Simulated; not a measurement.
The cost of calculations on Pt5In

Pt5In has 6 atoms, and is taken here with a charge of +1 and with spin multiplicity 1. A run at the MP2/def2-TZVP level (250 basis functions) needed 62 s, on 4 threads of an AMD EPYC 7B13 (Zen 3), building on an earlier run. Every run below took under five minutes.

Neighbour distances: Pt–Pt 2.49 to 2.71 Å, Pt–In 2.76 to 3.00 Å. Single points, run with an electronic-structure code. Settings: def2-TZVP (250 functions); no search from other starts; core potential; started from an earlier run. Hardware for each run: 4 threads of an AMD EPYC 7B13 (Zen 3).

Method     Energy (hartree)  Correlation energy (hartree)  HOMO–LUMO gap (eV)  Wall time  Notes
BLYP-D4    −786.72017        –                             –                   8.5 s
PBE-D4     −787.03657        –                             –                   8.0 s      also forces
r²SCAN-D4  −787.09484        –                             –                   16 s
B3LYP-D4   −787.03627        –                             1.21                16 s
PBE0-D4    −786.70020        –                             1.57                16 s
ωB97M-V    −786.18116        –                             5.65                2.1 min
MP2        −783.72402        −2.64002                      –                   62 s       4 frozen orbitals

No ratio to PBE-D4 is drawn for the higher levels, since the runs differ in settings.

The MP2 run was launched with:
    dft run in.yaml --threads 4 --pin off --events-out ev --progress --plain --max-ram 4787MiB

Times are wall-clock times, each measured once on a host shared with other jobs, which makes it rough. The program was a development build of December 2026, and later builds may differ in speed. Results belong to these settings; their convergence is not shown here.
